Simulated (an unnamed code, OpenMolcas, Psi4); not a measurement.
# How long does CCSD(T) take for SnH4O2?

SnH4O2 (SMILES [OH][SnH2][OH]) has 7 atoms, and is taken here as neutral and with spin multiplicity 1. A run at the CCSD(T)/def2-TZVPP level (168 basis functions) needed 28 s in the unnamed code, on 4 threads of an Arm Neoverse V2.

Neighbour distances: Sn–O 1.96 Å, Sn–H 1.70 Å, O–H 0.96 Å. Single points, run with the unnamed code. Settings: core potential. Each one ran with 4 threads of an Arm Neoverse V2.

| Method | Basis | Energy (hartree) | Correlation energy (hartree) | HOMO–LUMO gap (eV) | Dipole (D) | Wall time | Notes |
| --- | --- | --- | --- | --- | --- | --- | --- |
| BLYP-D4 | def2-TZVPP (168 functions) | −367.17159 | – | 5.41 | – | 0.90 s |  |
| revPBE-D4 | def2-TZVPP (168 functions) | −367.25033 | – | 5.52 | – | 0.90 s |  |
| B97M-V | def2-TZVPP (168 functions) | −367.20197 | – | 6.20 | – | 3.4 s |  |
| r²SCAN-D4 | def2-TZVPP (168 functions) | −367.25161 | – | 6.26 | 0.46 | 2.0 s | also forces |
| BHLYP-D4 | def2-TZVPP (168 functions) | −367.10000 | – | 10.47 | – | 1.2 s |  |
| HSE06-D4 | def2-TZVPP (168 functions) | −367.07925 | – | 7.33 | – | 1.3 s |  |
| PBE0-D4 | def2-TZVPP (168 functions) | −367.08817 | – | 8.10 | – | 1.1 s |  |
| B2PLYP | def2-TZVPP (168 functions) | −366.93777 | – | – | – | 2.1 s | 6 frozen orbitals |
| MP2 | def2-QZVPP (316 functions) | −366.58181 | −1.07647 | – | – | 5.5 s | 6 frozen orbitals |
| RPA@PBE | def2-TZVPP (168 functions) | −366.67689 | −1.23347 | – | – | 2.2 s | 6 frozen orbitals |
| CCSD(T) | def2-TZVPP (168 functions) | −366.34991 | −0.85502 | – | – | 28 s | 6 frozen orbitals |

With matching settings and hardware, B2PLYP/def2-TZVPP took about 0.62 times as long as B97M-V/def2-TZVPP, RPA@PBE/def2-TZVPP about 0.66 times and CCSD(T)/def2-TZVPP about 8.2 times. A ratio under one can come from fewer iterations or a quieter host. No ratio to B97M-V/def2-TZVPP is drawn for MP2/def2-QZVPP, since the runs differ in settings.

Another geometry was used too. Neighbour distances: Sn–O 1.91 to 1.95 Å, Sn–H 1.67 Å, O–H 0.95 to 0.96 Å. Single points, run with OpenMolcas 26.06. Each run used 1 thread of an Intel Xeon Platinum 8488C (Sapphire Rapids).

| Method | Basis | Energy (hartree) | Correlation energy (hartree) | HOMO–LUMO gap (eV) | Dipole (D) | Notes |
| --- | --- | --- | --- | --- | --- | --- |
| BP86 | STO-3G (41 functions) | −6116.46134 | – | 6.13 | 1.54 | also forces |
| HF | def2-SVP (74 functions) | −365.27488 | – | 14.77 | 2.63 | core potential; also forces |
| PBE0 | def2-SVP (74 functions) | −366.86322 | – | 8.05 | 2.25 | core potential; also forces |
| MP2 | ANO-RCC-MB (41 functions) | −6324.50599 | −0.10710 | – | – | 20 frozen orbitals; DKH2; also forces |
| CCSD(T) | 3-21G (57 functions) | −6147.81855 | −0.31156 | – | – | 20 frozen orbitals |

Neighbour distances at the start: Sn–O 1.95 to 1.97 Å, Sn–H 1.76 Å, O–H 1.00 to 1.01 Å. Geometry optimisations, computed with the unnamed code. Settings: def2-SVP (74 functions); core potential.

| Method | Energy (hartree) | Dipole (D) | Wall time | Hardware | Notes |
| --- | --- | --- | --- | --- | --- |
| PBE-D4 | −366.86308 | 2.68 | 12 s | 4 threads, Arm Neoverse V2 |  |
| r²SCAN-D4 | −367.03080 | 2.70 | 22 s | 2 threads, Intel Xeon Platinum 8488C (Sapphire Rapids) |  |
| B3LYP-D4 | −367.10792 | 0.41 | 38 s | 1 thread, Arm Neoverse V2 | no search from other starts |

No ratio to PBE-D4 is drawn for r²SCAN-D4 or B3LYP-D4, since the runs differ in hardware and settings.

Another geometry was used too. Neighbour distances: Sn–O 1.96 Å, Sn–H 1.70 to 1.71 Å, O–H 0.96 Å. Single points, computed with Psi4 1.11. Settings: def2-TZVPP (168 functions); density fitting; core potential. Each one ran with 2 threads of an AMD EPYC 7R43 (Zen 3).

| Method | Energy (hartree) | Correlation energy (hartree) | HOMO–LUMO gap (eV) | Dipole (D) | Notes |
| --- | --- | --- | --- | --- | --- |
| PBE-D4 | −367.07926 | – | 5.39 | 1.96 |  |
| r²SCAN-D4 | −367.25022 | – | 6.15 | 2.03 |  |
| ωB97M-V | −367.14165 | – | 11.88 | 2.11 |  |
| CCSD(T) | −366.34854 | −0.85497 | – | – | 6 frozen orbitals; density fitting for correlation |

No ratio to PBE-D4 is drawn for r²SCAN-D4, ωB97M-V or CCSD(T), since the runs differ in settings.

The CCSD(T)/def2-TZVPP (unnamed code) run was launched with `dft run in.yaml --threads 4 --pin off --events-out ev --progress --plain --max-ram 10444MiB`.

Each time is the wall time of a single run on a shared host, where other jobs can slow it. The times of the unnamed code are those of a development build of December 2026. Unless noted, its times include a search for a lower state from other starts. Results belong to these settings; their convergence is not shown here.
